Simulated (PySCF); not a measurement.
# C4H11P: results and run times by method

C4H11P (SMILES C=[PH](C)CC) has 16 atoms, and is taken here as neutral and with spin multiplicity 1. An NMR calculation at the PBE0/pcSseg-1 level (147 basis functions) took 28 s in PySCF, on 1 thread of an AMD EPYC 7571. Every run below took under five minutes.

Neighbour distances: C–P 1.67 to 1.85 Å, C–C 1.52 Å, P–H 1.42 Å, C–H 1.09 to 1.10 Å. NMR calculation, computed with PySCF 2.14.0 (with in-house routines). Settings: pcSseg-1 (147 functions); density fitting. PBE0 took 28 s on 1 thread of an AMD EPYC 7571. Result: mean C shielding 172.5 ppm, mean H shielding 29.94 ppm, HOMO–LUMO gap 5.79 eV.

The geometry is the same as above. Single point, computed with PySCF 2.14.0 (with in-house routines). Settings: ma-def2-TZVP (247 functions); density fitting. M06-2X took 63 s on 1 thread of an AMD EPYC 7571. Result: energy −500.30698 hartree, HOMO–LUMO gap 6.03 eV, dipole 3.26 D.

Each time is the wall time of a single run on a shared host, where other jobs can slow it. The results hold for the settings shown, and need not be converged.
